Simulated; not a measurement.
# C5H8B2O: results and run times by method

C5H8B2O (SMILES BC1=CC(OC)=CB1) has 16 atoms, and is taken here as neutral and with spin multiplicity 1. A run at the r²SCAN-D4/def2-SVP level (152 basis functions) needed 9.0 s, on 2 threads of an Intel Xeon at 2.5 GHz (Skylake/Cascade Lake).

Neighbour distances include: C–O 1.34 to 1.41 Å, C–C 1.35 to 1.48 Å, B–C 1.54 to 1.61 Å, C–H 1.08 to 1.09 Å. Single points, computed with an electronic-structure code. Hardware for each run: 2 threads of an Intel Xeon at 2.5 GHz (Skylake/Cascade Lake).

| Method | Basis | Energy (hartree) | HOMO–LUMO gap (eV) | Wall time | Notes |
| --- | --- | --- | --- | --- | --- |
| r²SCAN-D4 | def2-SVP (152 functions) | −319.75666 | 2.03 | 9.0 s | no search from other starts |
| HF | STO-3G (48 functions) | −314.20162 | – | 1.6 s |  |

No cost ratio is given, since the runs differ in settings.

The r²SCAN-D4/def2-SVP run was launched with `dft run input.yaml --threads 2 --pin off --max-ram 5220MiB --events-out events.jsonl --progress --plain --runs-dir runs`.

Each time is the wall time of a single run on a host shared with other jobs, which makes it rough. The times of the program are those of a development build of December 2026. Unless noted, its times include a search for a lower state from other starts. The results hold for the settings shown, and need not be converged.
